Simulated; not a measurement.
# C2H4Si2: results and run times by method

C2H4Si2 has 8 atoms, and is taken here as neutral and with spin multiplicity 1. A run at the CCSD(T)/def2-TZVPP level (202 basis functions) needed 81 s, on 2 threads of an Arm Neoverse N1.

Neighbour distances include: Si–Si 2.47 Å, Si–C 1.69 to 1.94 Å, C–C 1.43 Å, Si–H 1.48 Å. Single points, run with an electronic-structure code. Settings: def2-TZVPP (202 functions). Each one ran with 2 threads of an Arm Neoverse N1.

| Method | Energy (hartree) | Correlation energy (hartree) | HOMO–LUMO gap (eV) | Wall time | Notes |
| --- | --- | --- | --- | --- | --- |
| PBE-D4 | −657.16834 | – | – | 4.0 s |  |
| r²SCAN-D4 | −657.46169 | – | – | 8.5 s |  |
| B3LYP-D4 | −657.61122 | – | – | 5.0 s |  |
| PBE0-D4 | −657.22600 | – | 5.65 | 5.5 s |  |
| ωB97M-V | −657.48347 | – | – | 18 s |  |
| CCSD(T) | −656.48881 | −0.61995 | – | 81 s | 12 frozen orbitals |

With matching settings and hardware, r²SCAN-D4 took about 2.1 times as long as PBE-D4, ωB97M-V about 4.4 times and CCSD(T) about 20 times.

The CCSD(T) run was launched with `dft run in.yaml --threads 2 --pin off --events-out ev --progress --plain --max-ram 4352MiB`.

Times are wall-clock times, each measured once on a shared host, where other jobs can slow it. The program was a development build of December 2026, and later builds may differ in speed. Unless noted, its times include a search for a lower state from other starts. Results belong to these settings; their convergence is not shown here.
